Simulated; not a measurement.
# Timings for C2H8OSn: PBE, PBE0 and more

C2H8OSn has 12 atoms, and is taken here with a charge of +1 and with spin multiplicity 2. A run at the PBE0-D4/def2-TZVP level (191 basis functions) needed 11 s, on 4 threads of an Arm Neoverse V2, building on an earlier run. Every run below took under a minute.

Neighbour distances include: Sn–O 2.02 Å, Sn–C 2.15 Å, C–O 1.41 Å, Sn–H 1.74 Å. Single points, run with an electronic-structure code. Settings: def2-TZVP (191 functions); unrestricted; no search from other starts; core potential; started from an earlier run. Each run used 4 threads of an Arm Neoverse V2.

| Method | Energy (hartree) | Wall time |
| --- | --- | --- |
| PBE-D4 | −370.06293 | 8.0 s |
| r²SCAN-D4 | −370.24847 | 8.0 s |
| PBE0-D4 | −370.07864 | 11 s |

No ratio to PBE-D4 is drawn for r²SCAN-D4 or PBE0-D4, because of a start from an earlier run.

The PBE0-D4 run was launched with `dft run in.yaml --threads 4 --pin off --events-out ev --progress --plain --max-ram 3916MiB`.

Each time is the wall time of a single run on a host shared with other jobs, which makes it rough. The times of the program are those of a development build of December 2026. The results hold for the settings shown, and need not be converged.
